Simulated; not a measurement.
# GaSiNH4 at 4 levels of theory: results, times and hardware

GaSiNH4 (SMILES [SiH2][NH2+][Ga]) has 7 atoms, and is taken here with a charge of +1 and with spin multiplicity 2. A run at the CCSD(T)/def2-SVP level (84 basis functions) took 13 s, on 1 thread of an Intel Xeon Platinum 8488C (Sapphire Rapids).

Neighbour distances: Ga–N 2.30 Å, Si–N 1.83 Å, Si–H 1.49 Å, N–H 1.03 Å. Single points, run with an electronic-structure code. Settings: unrestricted. Each run used 1 thread of an Intel Xeon Platinum 8488C (Sapphire Rapids).
- PBE0 (def2-TZVPD, 170 functions; also forces): 9.6 s; energy −2270.84240 hartree
- MP2 (def2-TZVPP, 177 functions; 15 frozen orbitals): 13 s; energy −2269.28928 hartree, correlation energy −0.50601 hartree
- CCSD(T) (def2-SVP, 84 functions; 15 frozen orbitals): 13 s; energy −2268.84402 hartree, correlation energy −0.47916 hartree

No ratio to PBE0/def2-TZVPD is drawn for MP2/def2-TZVPP or CCSD(T)/def2-SVP, since the runs differ in settings.

Another geometry was used too. Neighbour distances: Ga–N 2.31 Å, Si–N 1.83 Å, Si–H 1.46 Å, N–H 1.02 Å. Single point, computed with an electronic-structure code. Settings: def2-SVP (84 functions); unrestricted; no search from other starts. r²SCAN-D4 took 3.3 s on 1 thread of an Intel Xeon Platinum 8488C (Sapphire Rapids). Result: energy −2270.79917 hartree.

The CCSD(T)/def2-SVP run was launched with `dft run input.yaml --threads 1 --pin off --max-ram 2610MiB --events-out events.jsonl --progress --plain --runs-dir runs`.

Times are wall-clock times, each measured once on a host shared with other jobs, which makes it rough. The program was a development build of December 2026, and later builds may differ in speed. Unless noted, its times include a search for a lower state from other starts. Results belong to these settings; their convergence is not shown here.
